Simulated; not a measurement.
# AlNH4Se: results and run times by method

AlNH4Se has 7 atoms, and is taken here as neutral and with spin multiplicity 1. A geometry optimisation at the PBE0-D4/def2-TZVP level (140 basis functions) finished in 3.0 min, on 2 threads of an Arm Neoverse V1.

Neighbour distances at the start include: Al–Se 2.84 Å, Al–N 1.68 Å, Se–H 1.48 to 1.49 Å, Al–H 1.59 Å. Geometry optimisation, computed with an electronic-structure code. Settings: def2-TZVP (140 functions). PBE0-D4 took 3.0 min on 2 threads of an Arm Neoverse V1. Result: energy −2700.78912 hartree, dipole 1.48 D.

Neighbour distances at the start include: Al–Se 2.32 Å, Al–N 1.76 Å, Se–H 1.47 to 1.51 Å, Al–H 1.58 Å. Geometry optimisation, run with an electronic-structure code. Settings: def2-SVP (84 functions). PBE-D4 took 34 s on 2 threads of an Arm Neoverse V1. Result: energy −2700.23207 hartree, dipole 2.44 D.

The PBE0-D4/def2-TZVP run was launched with `dft run in.yaml --threads 2 --pin off --events-out ev --progress --plain --max-ram 4352MiB`.

Times are wall-clock times, each measured once on a host shared with other jobs, which makes it rough. The times of the program are those of a development build of December 2026. Unless noted, its times include a search for a lower state from other starts. Results belong to these settings; their convergence is not shown here.
